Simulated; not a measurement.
How long does CCSDT(Q) take for WH3?

WH3 has 4 atoms, and is taken here as neutral and with spin multiplicity 4, which need not be its ground state. A run at the CCSDT(Q)/def2-TZVPP level (98 basis functions) took 74 s, on one NVIDIA H100 GPU and 2 threads of an AMD EPYC 7R13 (Zen 3). Every run below took under five minutes.

Neighbour distances: W–H 1.70 to 1.81 Å. Single points, run with an electronic-structure code. Settings: unrestricted; core potential.

Method    Basis                       Energy (hartree)  Correlation energy (hartree)  Wall time  Hardware                                            Notes
PBE       def2-TZVPP (98 functions)   −68.72502         –                             29 s       1 × NVIDIA H100 + 2 threads, AMD EPYC 7R13 (Zen 3)
B97M-V    def2-TZVPP (98 functions)   −68.70752         –                             42 s       1 × NVIDIA H100 + 2 threads, AMD EPYC 7R13 (Zen 3)
r²SCAN    def2-TZVPP (98 functions)   −68.73665         –                             35 s       1 × NVIDIA H100 + 2 threads, AMD EPYC 7R13 (Zen 3)
HF        def2-TZVPP (98 functions)   −68.01845         –                             4.7 s      1 thread, AMD EPYC 7R13 (Zen 3)
B3LYP     def2-TZVPP (98 functions)   −68.73522         –                             25 s       1 × NVIDIA H100 + 2 threads, AMD EPYC 7R13 (Zen 3)
PBE0      def2-TZVPP (98 functions)   −68.68852         –                             21 s       1 × NVIDIA H100 + 2 threads, AMD EPYC 7R13 (Zen 3)
ωB97M-V   def2-TZVPP (98 functions)   −68.59576         –                             25 s       1 × NVIDIA H100 + 2 threads, AMD EPYC 7R13 (Zen 3)
B2PLYP    def2-TZVPP (98 functions)   −68.49972         –                             22 s       1 × NVIDIA H100 + 2 threads, AMD EPYC 7R13 (Zen 3)  4 frozen orbitals
MP2       def2-mTZVP (45 functions)   −68.05743         −0.07277                      3.9 s      1 thread, Arm Neoverse N1                           4 frozen orbitals; also forces
RPA@PBE   def2-TZVPP (98 functions)   −68.33781         −0.34861                      50 s       1 × NVIDIA H100 + 2 threads, AMD EPYC 7R13 (Zen 3)  4 frozen orbitals
CCSD(T)   def2-TZVPP (98 functions)   −68.20785         −0.18940                      9.0 s      1 × NVIDIA H100 + 2 threads, AMD EPYC 7R13 (Zen 3)  4 frozen orbitals
CCSD(T)   def2-QZVPP (171 functions)  −68.21953         −0.19800                      45 s       1 × NVIDIA H100 + 2 threads, AMD EPYC 7R13 (Zen 3)  4 frozen orbitals
CCSDT(Q)  def2-TZVPP (98 functions)   −68.20911         −0.19066                      74 s       1 × NVIDIA H100 + 2 threads, AMD EPYC 7R13 (Zen 3)  4 frozen orbitals

No ratio to PBE/def2-TZVPP is drawn for the higher levels, because of different hardware or settings or searches for a lower state. CCSDT(Q)/def2-TZVPP lies 1.26 millihartree below CCSD(T)/def2-TZVPP.

The CCSDT(Q)/def2-TZVPP run was launched with:
    dft run in.yaml --threads 2 --pin off --events-out ev --progress --plain --max-ram 24576MiB --backend cuda --devices 0, --max-vram 18GiB

Times are wall-clock times, each measured once on a host shared with other jobs, which makes it rough. Other jobs may have used the GPU too. The times of the program are those of a development build of December 2026. Unless noted, its times include a search for a lower state from other starts. Results belong to these settings; their convergence is not shown here.
